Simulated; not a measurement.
# C4H13AlN2O at 8 levels of theory: results, times and hardware

C4H13AlN2O has 21 atoms, and is taken here as neutral and with spin multiplicity 1. A run at the CCSD(T)/def2-TZVPP level finished in 18 s, on one NVIDIA H100 GPU and 4 threads of an AMD EPYC 7R13 (Zen 3). Every run below took under a minute.

Neighbour distances include: Al–O 1.71 Å, Al–N 1.78 to 1.79 Å, C–N 1.44 Å, O–H 0.96 Å. Single points, computed with an electronic-structure code. Settings: def2-TZVPP. Hardware for each run: one NVIDIA H100 GPU and 4 threads of an AMD EPYC 7R13 (Zen 3).

| Method | Energy (hartree) | Dipole (D) | Wall time | Notes |
| --- | --- | --- | --- | --- |
| PBE-D4 | −587.09359 | 1.15 | 4.9 s | also forces |
| r²SCAN-D4 | −587.43643 | 1.20 | 7.0 s | also forces |
| B3LYP-D4 | −587.72025 | 1.23 | 9.5 s | also forces |
| PBE0-D4 | −587.14947 | 1.23 | 9.0 s | also forces |
| ωB97M-V | −587.48356 | 1.24 | 6.8 s | also forces |
| PBE-QIDH | −587.00534 | – | 5.2 s |  |
| MP2 | −586.41288 | – | 3.5 s |  |
| CCSD(T) | −586.53412 | – | 18 s |  |

No ratio to PBE-D4 is drawn for the higher levels, because of different settings or a GPU on a shared host.

Times are wall-clock times, each measured once on a host shared with other jobs, which makes it rough. Other jobs may have used the GPU too. The program was a development build of December 2026, and later builds may differ in speed. Unless noted, its times include a search for a lower state from other starts. Results belong to these settings; their convergence is not shown here.
